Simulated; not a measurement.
# Nb2O2: results and run times by method

Nb2O2 has 4 atoms, and is taken here as neutral and with spin multiplicity 5, which need not be its ground state. A run at the RPA@PBE/def2-TZVP level (142 basis functions) took 4.2 s, on 4 threads of an Arm Neoverse V2, building on an earlier run.

Neighbour distances: Nb–Nb 2.85 Å, Nb–O 1.68 Å. Single points, computed with an electronic-structure code. Settings: unrestricted; no search from other starts. Each one ran with 4 threads of an Arm Neoverse V2.

| Method | Basis | Energy (hartree) | Correlation energy (hartree) | Wall time | Notes |
| --- | --- | --- | --- | --- | --- |
| PBE-D4 | def2-TZVP (142 functions) | −264.37355 | – | 2.5 s | core potential; started from an earlier run |
| revPBE-D4 | def2-TZVP (142 functions) | −264.54318 | – | 2.5 s | core potential; started from an earlier run |
| B97M-V | def2-TZVP (142 functions) | −264.41458 | – | 9.0 s | core potential; started from an earlier run |
| r²SCAN-D4 | def2-TZVP (142 functions) | −264.44818 | – | 6.5 s | core potential; started from an earlier run |
| HF | STO-3G (64 functions) | −7579.72172 | – | 1.1 s |  |
| B3LYP-D4 | def2-TZVP (142 functions) | −264.49582 | – | 3.3 s | core potential; started from an earlier run |
| PBE0-D4 | def2-TZVP (142 functions) | −264.26936 | – | 3.0 s | core potential; started from an earlier run |
| B2PLYP | def2-TZVP (142 functions) | −264.15774 | – | 6.0 s | 2 frozen orbitals; core potential; started from an earlier run |
| RPA@PBE | def2-TZVP (142 functions) | −264.13864 | −1.72614 | 4.2 s | 2 frozen orbitals; core potential; started from an earlier run |

No ratio to PBE-D4/def2-TZVP is drawn for the higher levels, because of a start from an earlier run. ⟨S²⟩ of the unrestricted determinant reaches 6.37, against 6.00 for a pure spin state.

The RPA@PBE/def2-TZVP run was launched with `dft run in.yaml --threads 4 --pin off --events-out ev --progress --plain --max-ram 3916MiB`.

Each time is the wall time of a single run on a shared host, where other jobs can slow it. The times of the program are those of a development build of December 2026. Results belong to these settings; their convergence is not shown here.
